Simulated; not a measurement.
# What PBE and CCSDT(Q) cost for GeNH

GeNH has 3 atoms, and is taken here with a charge of +1 and with spin multiplicity 2. A run at the CCSDT(Q)/cc-pVTZ level (87 basis functions) finished in 61 s, on one NVIDIA H100 GPU and 2 threads of an AMD EPYC 7R13 (Zen 3). Every run below took under five minutes.

Neighbour distances: Ge–N 1.89 Å, Ge–H 1.60 Å. Single points, run with an electronic-structure code. Settings: unrestricted.

| Method | Basis | Energy (hartree) | Correlation energy (hartree) | Wall time | Hardware | Notes |
| --- | --- | --- | --- | --- | --- | --- |
| PBE | cc-pVDZ (46 functions) | −2131.45172 | – | 6.5 s | 1 thread, AMD EPYC 7R13 (Zen 3) |  |
| r²SCAN | cc-pVDZ (46 functions) | −2131.78450 | – | 18 s | 1 thread, AMD EPYC 7R13 (Zen 3) |  |
| HF | cc-pVDZ (46 functions) | −2129.94802 | – | 4.5 s | 1 thread, AMD EPYC 7R13 (Zen 3) |  |
| B3LYP | cc-pVDZ (46 functions) | −2131.87400 | – | 7.5 s | 1 thread, AMD EPYC 7R13 (Zen 3) |  |
| PBE0 | cc-pVDZ (46 functions) | −2131.50023 | – | 7.5 s | 1 thread, AMD EPYC 7R13 (Zen 3) |  |
| ωB97M-V | cc-pVDZ (46 functions) | −2131.69147 | – | 18 s | 1 thread, AMD EPYC 7R13 (Zen 3) |  |
| B2PLYP | cc-pVDZ (46 functions) | −2131.35892 | – | 9.0 s | 1 thread, AMD EPYC 7R13 (Zen 3) | 15 frozen orbitals |
| RPA@PBE | cc-pVDZ (46 functions) | −2130.24404 | −0.35063 | 9.0 s | 1 thread, AMD EPYC 7R13 (Zen 3) | 15 frozen orbitals |
| CCSD(T) | cc-pVDZ (46 functions) | −2130.14470 | −0.19668 | 21 s | 1 thread, AMD EPYC 7R13 (Zen 3) | 15 frozen orbitals |
| CCSD(T) | cc-pVTZ (87 functions) | −2130.27434 | −0.23857 | 86 s | 1 thread, AMD EPYC 7R13 (Zen 3) | 15 frozen orbitals |
| CCSDT(Q) | cc-pVDZ (46 functions) | −2130.14916 | −0.20113 | 41 s | 1 thread, AMD EPYC 7R13 (Zen 3) | 15 frozen orbitals |
| CCSDT(Q) | cc-pVTZ (87 functions) | −2130.27925 | −0.24347 | 61 s | 1 × NVIDIA H100 + 2 threads, AMD EPYC 7R13 (Zen 3) | 15 frozen orbitals |

No ratio to PBE/cc-pVDZ is drawn for the higher levels, because of different hardware or settings or searches for a lower state. ⟨S²⟩ of the unrestricted determinant reaches 1.70, against 0.75 for a pure spin state. CCSDT(Q)/cc-pVTZ lies 4.91 millihartree below CCSD(T)/cc-pVTZ. The T1 diagnostic reaches 0.068, so coupled cluster is less dependable here than usual. A busy host probably lengthened the run of CCSDT(Q)/cc-pVTZ.

The CCSDT(Q)/cc-pVTZ run was launched with `dft run in.yaml --threads 2 --pin off --events-out ev --progress --plain --max-ram 24576MiB --backend cuda --devices 0, --max-vram 18GiB`.

Each time is the wall time of a single run on a shared host, where other jobs can slow it. Other jobs may have used the GPU too. The program was a development build of December 2026, and later builds may differ in speed. Unless noted, its times include a search for a lower state from other starts. The results hold for the settings shown, and need not be converged.
